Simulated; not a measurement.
What PBE and CCSD(T) cost for KAlH3SBr

KAlH3SBr has 7 atoms, and is taken here as neutral and with spin multiplicity 1. A run at the CCSD(T)/def2-SVP level (107 basis functions) needed 14 s, on 1 thread of an Intel Xeon at 2.7 GHz. Every run below took under a minute.

Neighbour distances include: K–Br 3.12 Å, Al–Br 2.32 Å, K–S 3.11 Å, K–Al 3.17 Å. Single points, run with an electronic-structure code. Settings: def2-SVP (107 functions). Each run used 1 thread of an Intel Xeon at 2.7 GHz.

Method    Energy (hartree)  Correlation energy (hartree)  Wall time  Notes
PBE-D4    −3815.15398       –                             3.0 s
B97M-V    −3815.31814       –                             16 s
HF        −3812.34632       –                             2.0 s
B3LYP-D4  −3816.16826       –                             5.4 s
revPBE0   −3815.70690       –                             4.5 s
ωB97M-V   −3815.87078       –                             18 s
B2PLYP    −3815.22535       –                             11 s       24 frozen orbitals
MP2       −3812.83938       −0.49306                      3.6 s      24 frozen orbitals
RPA@PBE   −3813.10896       −0.79396                      6.0 s      24 frozen orbitals
CCSD(T)   −3812.88679       −0.54047                      14 s       24 frozen orbitals

With matching settings and hardware, revPBE0 took about 1.5 times as long as PBE-D4, and RPA@PBE about 2.0 times. No ratio to PBE-D4 is drawn for the other higher levels, since the runs differ in settings. MP2 gives 91 % of the correlation energy of CCSD(T).

The CCSD(T) run was launched with:
    dft run input.yaml --threads 1 --pin off --max-ram 2610MiB --events-out events.jsonl --progress --plain --runs-dir runs

Times are wall-clock times, each measured once on a host shared with other jobs, which makes it rough. The times of the program are those of a development build of December 2026. Unless noted, its times include a search for a lower state from other starts. Results belong to these settings; their convergence is not shown here.
